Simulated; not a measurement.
# HfH2O2ICl: results and run times by method

HfH2O2ICl (SMILES [OH][Hf]([OH])([Cl])[I]) has 7 atoms, and is taken here as neutral and with spin multiplicity 1. A run at the CCSD(T)/def2-TZVPP level (238 basis functions) needed 7.1 min, on 4 threads of an Arm Neoverse V1. Every run below took under ten minutes.

Neighbour distances: Hf–I 2.73 Å, Hf–Cl 2.35 Å, Hf–O 1.89 Å, O–H 0.95 Å. Single points, run with an electronic-structure code. Settings: core potential. Hardware for each run: 4 threads of an Arm Neoverse V1.

| Method | Basis | Energy (hartree) | Correlation energy (hartree) | HOMO–LUMO gap (eV) | Dipole (D) | Wall time | Notes |
| --- | --- | --- | --- | --- | --- | --- | --- |
| BLYP-D4 | def2-TZVPP (238 functions) | −957.88051 | – | 4.56 | – | 3.3 s |  |
| revPBE-D4 | def2-TZVPP (238 functions) | −957.93353 | – | 4.66 | – | 2.8 s |  |
| B97M-V | def2-TZVPP (238 functions) | −957.79588 | – | 5.15 | – | 14 s |  |
| r²SCAN-D4 | def2-TZVPP (238 functions) | −958.01141 | – | 5.12 | 3.94 | 7.5 s | also forces |
| HSE06-D4 | def2-TZVPP (238 functions) | −957.64532 | – | 5.79 | – | 4.9 s |  |
| PBE0-D4 | def2-TZVPP (238 functions) | −957.66261 | – | 6.56 | – | 4.3 s |  |
| ωB97X-V | def2-TZVPP (238 functions) | −957.81232 | – | 10.87 | – | 13 s |  |
| B2PLYP | def2-TZVPP (238 functions) | −957.47903 | – | – | – | 8.5 s | 11 frozen orbitals |
| MP2 | def2-QZVPP (407 functions) | −956.71763 | −1.76312 | – | – | 18 s | 11 frozen orbitals |
| RPA@PBE | def2-TZVPP (238 functions) | −956.96186 | −2.10417 | – | – | 8.5 s | 11 frozen orbitals |
| CCSD(T) | def2-TZVPP (238 functions) | −956.44739 | −1.51445 | – | – | 7.1 min | 11 frozen orbitals |

At the same numerical settings on the same kind of machine, B2PLYP/def2-TZVPP took about 2.6 times as long as BLYP-D4/def2-TZVPP, RPA@PBE/def2-TZVPP about 2.6 times and CCSD(T)/def2-TZVPP about 130 times. No ratio to BLYP-D4/def2-TZVPP is drawn for r²SCAN-D4/def2-TZVPP or MP2/def2-QZVPP, since the runs differ in settings.

The CCSD(T)/def2-TZVPP run was launched with `dft run in.yaml --threads 4 --pin off --events-out ev --progress --plain --max-ram 10444MiB`.

Times are wall-clock times, each measured once on a host shared with other jobs, which makes it rough. The program was a development build of December 2026, and later builds may differ in speed. Unless noted, its times include a search for a lower state from other starts. Results belong to these settings; their convergence is not shown here.
